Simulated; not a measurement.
# The cost of calculations on CH4BNSi

CH4BNSi has 8 atoms, and is taken here as neutral and with spin multiplicity 1. A run at the CCSD(T)/def2-TZVPP level (191 basis functions) took 19 s, on 2 threads of an Intel Xeon 6975P-C (Granite Rapids).

Neighbour distances include: Si–N 1.57 Å, Si–C 1.71 Å, B–Si 2.10 Å, B–C 1.46 Å. Single points, run with an electronic-structure code. Settings: def2-TZVPP (191 functions). Each one ran with 2 threads of an Intel Xeon 6975P-C (Granite Rapids).

| Method | Energy (hartree) | Correlation energy (hartree) | HOMO–LUMO gap (eV) | Wall time | Notes |
| --- | --- | --- | --- | --- | --- |
| PBE-D4 | −409.28986 | – | – | 1.2 s |  |
| r²SCAN-D4 | −409.49583 | – | – | 2.6 s |  |
| B3LYP-D4 | −409.62633 | – | – | 1.9 s |  |
| PBE0-D4 | −409.32318 | – | 6.14 | 2.2 s |  |
| ωB97M-V | −409.51926 | – | – | 6.0 s |  |
| CCSD(T) | −408.87709 | −0.64546 | – | 19 s | 8 frozen orbitals |

On like hardware and at like settings, r²SCAN-D4 took about 2.1 times as long as PBE-D4, ωB97M-V about 5.0 times and CCSD(T) about 15 times.

The CCSD(T) run was launched with `dft run in.yaml --threads 2 --pin off --events-out ev --progress --plain --max-ram 4352MiB`.

Each time is the wall time of a single run on a shared host, where other jobs can slow it. The times of the program are those of a development build of December 2026. Unless noted, its times include a search for a lower state from other starts. The results hold for the settings shown, and need not be converged.
